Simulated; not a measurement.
# The cost of calculations on C4H4N2OS2

C4H4N2OS2 (SMILES CC(=S)Oc1ncsn1) has 13 atoms, and is taken here as neutral and with spin multiplicity 1. A run at the CCSD(T)/def2-SVP level (154 basis functions) needed 47 s, on 4 threads of an Arm Neoverse V1. Every run below took under a minute.

Neighbour distances include: N–S 1.66 Å, C–S 1.62 to 1.73 Å, C–O 1.35 to 1.37 Å, C–N 1.30 to 1.36 Å. Single points, run with an electronic-structure code. Each one ran with 4 threads of an Arm Neoverse V1.
- MP2 (def2-TZVPP, 357 functions; 17 frozen orbitals): 15 s; energy −1134.33561 hartree, correlation energy −1.60444 hartree
- CCSD(T) (def2-SVP, 154 functions; 17 frozen orbitals): 47 s; energy −1133.44197 hartree, correlation energy −1.38890 hartree

No cost ratio is given, since the runs differ in settings.

Another geometry was used too. Neighbour distances include: N–S 1.63 Å, C–S 1.62 to 1.73 Å, C–O 1.33 to 1.35 Å, C–N 1.29 to 1.36 Å. Single point, run with an electronic-structure code. Settings: def2-SVP (154 functions); no search from other starts. r²SCAN-D4 took 2.4 s on 4 threads of an Arm Neoverse V1. Result: energy −1135.17593 hartree.

The CCSD(T)/def2-SVP run was launched with `dft run input.yaml --threads 4 --pin off --max-ram 7830MiB --events-out events.jsonl --progress --plain --runs-dir runs`.

Each time is the wall time of a single run on a shared host, where other jobs can slow it. The program was a development build of December 2026, and later builds may differ in speed. Unless noted, its times include a search for a lower state from other starts. The results hold for the settings shown, and need not be converged.
